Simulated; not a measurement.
# MgCu2SnTe4: results and run times by method

The system is a crystal of composition MgCu2SnTe4. A run at the r²SCAN level (8 atoms, 6×6×6 k mesh) took 83 s, on 2 threads of an Arm Neoverse V2.

Cell: 8 atoms, space group I-4, edges of 7.609 Å, angles of 131.8°, 131.8° and 70.5°, 29.95 Å³ per atom. Single points with forces, stress and bands on a path, run with an electronic-structure code. Settings: a 6×6×6 k mesh; no spin polarisation. Each run used 2 threads of an Arm Neoverse V2.
- PBE (plane waves to 420 eV with PAW): 42 s; gap 0.02 eV, pressure 1.3 GPa, largest force 0.121 eV/Å
- r²SCAN (plane waves to 500 eV with PAW): 83 s; gap 0.21 eV, pressure 0.0 GPa, largest force 0.000 eV/Å

No cost ratio is given, since the runs differ in settings.

The r²SCAN run was launched with `dft run input.yaml --threads 2 --pin off --max-ram 3686MiB --backend cpu --events-out ev --progress --plain --runs-dir out`.

Times are wall-clock times, each measured once on a shared host, where other jobs can slow it. The times of the program are those of a development build of December 2026. Gaps are read on the k mesh, which can miss the band edges. The results hold for the settings shown, and need not be converged.
